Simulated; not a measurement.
# The cost of calculations on C3H6N3O3V

C3H6N3O3V has 16 atoms, and is taken here with a charge of −1 and with spin multiplicity 4, which need not be its ground state. A run at the PBE0-D4/def2-TZVP level (360 basis functions) took 16 s, on 4 threads of an Intel Xeon 6975P-C (Granite Rapids).

Neighbour distances: V–O 2.17 Å, V–C 2.04 Å, C–N 1.18 Å, O–H 0.98 Å. Single points, run with an electronic-structure code. Settings: def2-TZVP (360 functions); unrestricted; no search from other starts. Hardware for each run: 4 threads of an Intel Xeon 6975P-C (Granite Rapids).

| Method | Energy (hartree) | Wall time | Notes |
| --- | --- | --- | --- |
| PBE-D4 | −1451.43017 | 6.0 s | started from an earlier run |
| r²SCAN-D4 | −1451.92989 | 12 s | started from an earlier run |
| PBE0-D4 | −1451.43424 | 16 s |  |

No ratio to PBE-D4 is drawn for r²SCAN-D4 or PBE0-D4, because of different settings or a start from an earlier run. The highest filled level lies above zero in at least one run, where the extra charge is then held only by the finite basis.

The PBE0-D4 run was launched with `dft run in.yaml --threads 4 --pin off --events-out ev --progress --plain --max-ram 9574MiB`.

Each time is the wall time of a single run on a shared host, where other jobs can slow it. The times of the program are those of a development build of December 2026. Results belong to these settings; their convergence is not shown here.
